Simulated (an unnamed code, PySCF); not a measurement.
# CH4Si: results and run times by method

CH4Si has 6 atoms, and is taken here with a charge of +1 and with spin multiplicity 2. A run at the MRCISD+Q(9,9)/cc-pVDZ level (52 basis functions) finished in 38 s in the unnamed code, on 1 thread of an Intel Xeon at 2.5 GHz.

Neighbour distances: Si–C 1.81 Å, Si–H 1.46 to 1.47 Å, C–H 1.07 Å. Single points, computed with the unnamed code. Settings: STO-3G (18 functions); unrestricted. Each one ran with 1 thread of an Arm Neoverse V1.

| Method | Energy (hartree) | Correlation energy (hartree) | Wall time | Notes |
| --- | --- | --- | --- | --- |
| BLYP | −325.67531 | – | 2.2 s |  |
| PBE | −325.50756 | – | 2.4 s |  |
| r²SCAN | −325.68645 | – | 6.6 s |  |
| HF | −324.95775 | – | 0.16 s |  |
| HSE06 | −325.55292 | – | 2.8 s |  |
| PBE0 | −325.56181 | – | 2.4 s |  |
| ωB97M-V | −325.73646 | – | 30 s |  |
| B2PLYP | −325.52467 | – | 2.5 s | 6 frozen orbitals |
| MP2 | −325.02504 | −0.06729 | 0.16 s | 6 frozen orbitals |
| RPA@PBE | −325.12309 | −0.19701 | 3.6 s | 6 frozen orbitals |
| CCSD(T) | −325.06104 | −0.10329 | 0.28 s | 6 frozen orbitals |
| CCSDT | −325.06189 | −0.10414 | 0.89 s | 6 frozen orbitals |
| CCSDT(Q) | −325.06197 | −0.10422 | 1.1 s | 6 frozen orbitals |
| CCSDTQ | −325.06197 | −0.10422 | 24 s | 6 frozen orbitals |
| full CI | −325.06196 | – | 7.8 s | 6 frozen orbitals |

No ratio to PBE is drawn for the higher levels, because of different settings or searches for a lower state. CCSDTQ lies 0.93 millihartree below CCSD(T).

The geometry is the same as above. Single points, run with PySCF 2.14.0. Settings: STO-6G (18 functions); unrestricted. Each one ran with 1 thread of an Arm Neoverse V1.

| Method | Energy (hartree) | Correlation energy (hartree) | Notes |
| --- | --- | --- | --- |
| PBE | −328.19797 | – |  |
| r²SCAN | −328.37935 | – |  |
| PBE0 | −328.24529 | – |  |
| B2PLYP | −328.20814 | – | 6 frozen orbitals |
| MP2 | −327.69445 | −0.06762 | 6 frozen orbitals |
| CISD | −327.72376 | −0.09692 | 6 frozen orbitals |
| CCSD(T) | −327.73073 | −0.10390 | 6 frozen orbitals |
| CCSDT | −327.73158 | −0.10475 | 6 frozen orbitals |

CCSDT lies 0.85 millihartree below CCSD(T).

Another geometry was used too. Neighbour distances: Si–C 1.87 Å, Si–H 1.49 Å, C–H 1.11 Å. Single points, computed with the unnamed code. Settings: cc-pVDZ (52 functions). Each one ran with 1 thread of an Intel Xeon at 2.5 GHz.

| Method | Energy (hartree) | Wall time | Notes |
| --- | --- | --- | --- |
| PBE | −329.27921 | 5.5 s | unrestricted |
| MRCISD+Q(9,9) | −328.90349 | 38 s | frozen core; restricted open-shell |

No ratio is drawn from the two times, since the runs differ in settings.

The MRCISD+Q(9,9)/cc-pVDZ run was launched with `dft run in.yaml --threads 1 --pin off --events-out ev --progress --plain --max-ram 2393MiB`.

Times are wall-clock times, each measured once on a host shared with other jobs, which makes it rough. The unnamed code was a development build of December 2026, and later builds may differ in speed. Unless noted, its times include a search for a lower state from other starts. The results hold for the settings shown, and need not be converged.
